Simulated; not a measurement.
The cost of calculations on BeCrIn2N2

The system is a crystal of composition BeCrIn2N2. A run at the r²SCAN level (6 atoms, 6×6×10 k mesh) needed 50 s, on 1 thread of an AMD EPYC 9R45 (Zen 5). Every run below took under a minute.

Starting cell: 6 atoms, space group Cmmm, edges of 5.169, 5.169 and 3.454 Å, angles of 90°, 15.38 Å³ per atom. Relaxation of cell and atoms, computed with an electronic-structure code. Further output: populations. Settings: plane waves to 420 eV with PAW; a 3×3×4 k mesh; spin-polarised. PBE took 35 s on 1 thread of an AMD EPYC 9R45 (Zen 5). Result: relaxed volume 15.38 Å³/atom, no gap, net moment 2.61 μB.

Another cell: 6 atoms, space group Cmmm, edges of 6.067, 6.067 and 2.906 Å, angles of 90°, 90° and 119.5°, 15.52 Å³ per atom. Single point with forces, stress and populations, run with an electronic-structure code. Settings: plane waves to 500 eV with PAW; a 6×6×10 k mesh; spin-polarised. r²SCAN took 50 s on 1 thread of an AMD EPYC 9R45 (Zen 5). Result: no gap, pressure −0.5 GPa, largest force 0.659 eV/Å, net moment 3.06 μB.

The forces show that the atoms are well away from equilibrium.

The r²SCAN run was launched with:
    dft run input.yaml --threads 1 --pin off --max-ram 2560MiB --backend cpu --events-out ev --progress --plain --runs-dir out

Times are wall-clock times, each measured once on a host shared with other jobs, which makes it rough. The times of the program are those of a development build of December 2026. With spin, its times can include a search for a lower state. The 3×3×4 mesh is coarse, and a denser one would cost more. Some runs may not have reached the lowest state. Results belong to these settings; their convergence is not shown here.
